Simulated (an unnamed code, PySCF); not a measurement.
# C5H9ClO2 at 4 levels of theory: results, times and hardware

C5H9ClO2 (SMILES CC(=O)OC(C)CCl) has 17 atoms, and is taken here as neutral and with spin multiplicity 1. A run at the CCSD(T)/def2-SVP level (161 basis functions) took 69 s in the unnamed code, on 4 threads of an Arm Neoverse V1.

Neighbour distances: C–Cl 1.81 Å, C–O 1.21 to 1.44 Å, C–C 1.51 to 1.52 Å, C–H 1.10 Å. Single points, computed with the unnamed code. Each run used 4 threads of an Arm Neoverse V1.
- MP2 (def2-TZVPP, 385 functions; 12 frozen orbitals): 14 s; energy −805.47724 hartree, correlation energy −1.49842 hartree
- CCSD(T) (def2-SVP, 161 functions; 12 frozen orbitals): 69 s; energy −804.72465 hartree, correlation energy −1.30043 hartree

No cost ratio is given, since the runs differ in settings.

Another geometry was used too. Neighbour distances: C–Cl 1.78 Å, C–O 1.20 to 1.43 Å, C–C 1.50 to 1.53 Å, C–H 1.09 to 1.10 Å. TDDFT calculation with polarisability, computed with PySCF 2.14.0 (with in-house routines). Settings: def2-SVPD (245 functions); density fitting; PBE0 (6 singlets and 2 triplets). Result: lowest singlet excitation 5.94 eV, HOMO–LUMO gap 8.23 eV.

Another geometry was used too. Neighbour distances: C–Cl 1.77 Å, C–O 1.20 to 1.43 Å, C–C 1.50 to 1.53 Å, C–H 1.09 to 1.10 Å. Single point, computed with the unnamed code. Settings: def2-SVP (161 functions); no search from other starts. r²SCAN-D4 took 2.4 s on 4 threads of an Arm Neoverse V1. Result: energy −805.99838 hartree.

The CCSD(T)/def2-SVP run was launched with `dft run input.yaml --threads 4 --pin off --max-ram 7830MiB --events-out events.jsonl --progress --plain --runs-dir runs`.

Each time is the wall time of a single run on a host shared with other jobs, which makes it rough. The times of the unnamed code are those of a development build of December 2026. Unless noted, its times include a search for a lower state from other starts. Results belong to these settings; their convergence is not shown here.
